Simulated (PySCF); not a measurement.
What PBE and CCSD(T) cost for CH2F2O3S

CH2F2O3S has 9 atoms, and is taken here as neutral and with spin multiplicity 1. A run at the CCSD(T)/def2-SVPD level (178 basis functions) needed 21 min in PySCF, on 2 threads of an Arm Neoverse V2.

Neighbour distances include: S–O 1.42 to 1.58 Å, C–S 1.83 Å, C–F 1.33 to 1.34 Å, O–H 0.97 Å. Single points, run with PySCF 2.14.0. Settings: density fitting. Each run used 2 threads of an Arm Neoverse V2.

Method     Basis                        Energy (hartree)  Correlation energy (hartree)  HOMO–LUMO gap (eV)  Dipole (D)  Wall time  Notes
PBE-D4     def2-TZVPPD (322 functions)  −862.44710        –                             6.87                2.17        44 s
SVWN5      def2-TZVPPD (322 functions)  −858.53822        –                             6.97                2.20        35 s
r²SCAN-D4  def2-TZVPPD (322 functions)  −862.83726        –                             7.80                2.22        99 s
B3LYP-D4   def2-TZVPPD (322 functions)  −863.08047        –                             8.71                2.24        42 s
PBE0-D4    def2-TZVPPD (322 functions)  −862.46265        –                             9.25                2.25        41 s
ωB97M-V    def2-TZVPPD (322 functions)  −862.92457        –                             12.49               2.27        2.4 min
B2PLYP     def2-TZVPPD (322 functions)  −862.65856        –                             –                   –           41 s       11 frozen orbitals
MP2        def2-TZVPPD (322 functions)  −861.77113        −1.56426                      –                   –           12 s       11 frozen orbitals
CCSD(T)    def2-SVPD (178 functions)    −860.77518        −1.31243                      –                   –           21 min     11 frozen orbitals

With matching settings and hardware, ωB97M-V/def2-TZVPPD took about 3.2 times as long as PBE-D4/def2-TZVPPD, B2PLYP/def2-TZVPPD about as long and MP2/def2-TZVPPD about 0.27 times. A ratio under one can come from fewer iterations or a quieter host. No ratio to PBE-D4/def2-TZVPPD is drawn for CCSD(T)/def2-SVPD, since the runs differ in settings.

The CCSD(T)/def2-SVPD run was launched with:
    python input.py

Each time is the wall time of a single run on a shared host, where other jobs can slow it. The results hold for the settings shown, and need not be converged.
